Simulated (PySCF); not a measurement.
# Timings for C4H4F3S: KT3, B3LYP and more

C4H4F3S (SMILES FC(F)(F)CC=C[S-]) has 12 atoms, and is taken here with a charge of −1 and with spin multiplicity 1. An NMR calculation at the B3LYP/6-31++G** level (172 basis functions) finished in 20 s in PySCF, on 1 thread of an AMD EPYC 9R45 (Zen 5).

Neighbour distances: C–S 1.69 Å, C–F 1.34 to 1.37 Å, C–C 1.35 to 1.51 Å, C–H 1.08 to 1.10 Å. NMR calculations with field gradients, computed with PySCF 2.14.0 (with in-house routines). Settings: density fitting. Each one ran with 1 thread of an AMD EPYC 9R45 (Zen 5).

| Method | Basis | Mean C shielding (ppm) | Mean H shielding (ppm) | HOMO–LUMO gap (eV) | Wall time | Notes |
| --- | --- | --- | --- | --- | --- | --- |
| KT3 | ANO-RCC-VDZP (136 functions) | 82.9 | 27.08 | 2.52 | 52 s | also a triplet excitation |
| B3LYP | 6-31++G** (172 functions) | 86.6 | 26.97 | 3.03 | 20 s | also a triplet excitation |
| PBE0 | pcSseg-1 (163 functions) | 73.5 | 27.11 | 5.28 | 9.3 s |  |

No ratio to KT3/ANO-RCC-VDZP is drawn for B3LYP/6-31++G** or PBE0/pcSseg-1, since the runs differ in settings.

Times are wall-clock times, each measured once on a host shared with other jobs, which makes it rough. The results hold for the settings shown, and need not be converged.
